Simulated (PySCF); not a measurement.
# What PBE and PBE0 cost for EuP10

EuP10 has 11 atoms, and is taken here with a charge of +1 and with spin multiplicity 1. A run at the PBE0 level (213 basis functions) needed 50 s in PySCF, on 4 threads of an Arm Neoverse V2, building on an earlier run.

Neighbour distances: Eu–P 3.10 Å, P–P 2.15 Å. Single points with forces, run with PySCF 2.14.0. Settings: Eu lcecp-1-SVP with ECP52, P def2-SVP (213 functions); density fitting; 6 f electrons in the core, outside the multiplicity; started from an earlier run. Hardware for each run: 4 threads of an Arm Neoverse V2.
- PBE: 22 s; energy −3446.22974 hartree, HOMO–LUMO gap 1.26 eV
- HF: 17 s; energy −3441.08124 hartree, HOMO–LUMO gap 7.85 eV
- PBE0: 50 s; energy −3446.46006 hartree, HOMO–LUMO gap 2.92 eV
- ωB97X: 51 s; energy −3447.63265 hartree, HOMO–LUMO gap 6.84 eV

No ratio to PBE is drawn for PBE0 or ωB97X, because of a start from an earlier run.

The PBE0 run was launched with `OMP_NUM_THREADS=4 python run.py`.

Each time is the wall time of a single run on a host shared with other jobs, which makes it rough. Results belong to these settings; their convergence is not shown here.
